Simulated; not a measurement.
# How long does CCSD(T) take for CHGaPZn?

CHGaPZn (SMILES [CH]1=[P][Zn][Ga]1) has 5 atoms, and is taken here as neutral and with spin multiplicity 2. A run at the CCSD(T)/def2-SVP level (100 basis functions) needed 48 s, on 2 threads of an Intel Xeon Platinum 8259CL (Cascade Lake). Every run below took under five minutes.

Neighbour distances include: Zn–Ga 2.61 Å, Zn–P 2.49 Å, Ga–C 2.08 Å, C–P 1.67 Å. Single points, run with an electronic-structure code. Settings: unrestricted. Hardware for each run: 2 threads of an Intel Xeon Platinum 8259CL (Cascade Lake).
- PBE0 (def2-TZVPD, 194 functions; also forces): 30 s; energy −4083.60175 hartree, dipole 0.62 D
- MP2 (def2-TZVPP, 199 functions; 20 frozen orbitals): 1.9 min; energy −4081.51401 hartree, correlation energy −1.31277 hartree
- CCSD(T) (def2-SVP, 100 functions; 20 frozen orbitals): 48 s; energy −4080.36622 hartree, correlation energy −0.82021 hartree

No ratio to PBE0/def2-TZVPD is drawn for MP2/def2-TZVPP or CCSD(T)/def2-SVP, since the runs differ in settings. ⟨S²⟩ of the unrestricted determinant reaches 1.21, against 0.75 for a pure spin state.

The CCSD(T)/def2-SVP run was launched with `dft run input.yaml --threads 2 --pin off --max-ram 4350MiB --events-out events.jsonl --progress --plain --runs-dir runs`.

Each time is the wall time of a single run on a shared host, where other jobs can slow it. The program was a development build of December 2026, and later builds may differ in speed. Unless noted, its times include a search for a lower state from other starts. The results hold for the settings shown, and need not be converged.
